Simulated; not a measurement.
# How long does B3LYP take for BPNH6OF?

BPNH6OF has 11 atoms, and is taken here as neutral and with spin multiplicity 1. A geometry optimisation at the B3LYP-D4/cc-pVDZ level (104 basis functions) took 17 s, on 2 threads of an Intel Xeon 6975P-C (Granite Rapids).

Neighbour distances at the start include: B–P 1.93 Å, B–O 1.38 Å, B–N 1.41 Å, P–H 1.43 to 1.44 Å. No bond of normal length joins BPNH5O and HF, which come within 2.00 Å. Geometry optimisation, computed with an electronic-structure code. Settings: cc-pVDZ (104 functions). B3LYP-D4 took 17 s on 2 threads of an Intel Xeon 6975P-C (Granite Rapids). Result: energy −599.76531 hartree, dipole 2.82 D.

Neighbour distances at the start include: B–P 1.93 Å, B–O 1.39 Å, B–N 1.42 Å, P–H 1.44 Å. No bond of normal length joins BPNH5O and HF, which come within 2.11 Å. Geometry optimisation, run with an electronic-structure code. Settings: def2-SVP (104 functions). revPBE took 26 s on 2 threads of an AMD EPYC 7R43 (Zen 3). Result: energy −599.26825 hartree, dipole 3.01 D.

The B3LYP-D4/cc-pVDZ run was launched with `dft run input.yaml --threads 2 --pin off --max-ram 3072MiB --backend cpu --events-out ev --progress --plain --runs-dir out`.

Each time is the wall time of a single run on a host shared with other jobs, which makes it rough. The times of the program are those of a development build of December 2026. Unless noted, its times include a search for a lower state from other starts. The results hold for the settings shown, and need not be converged.
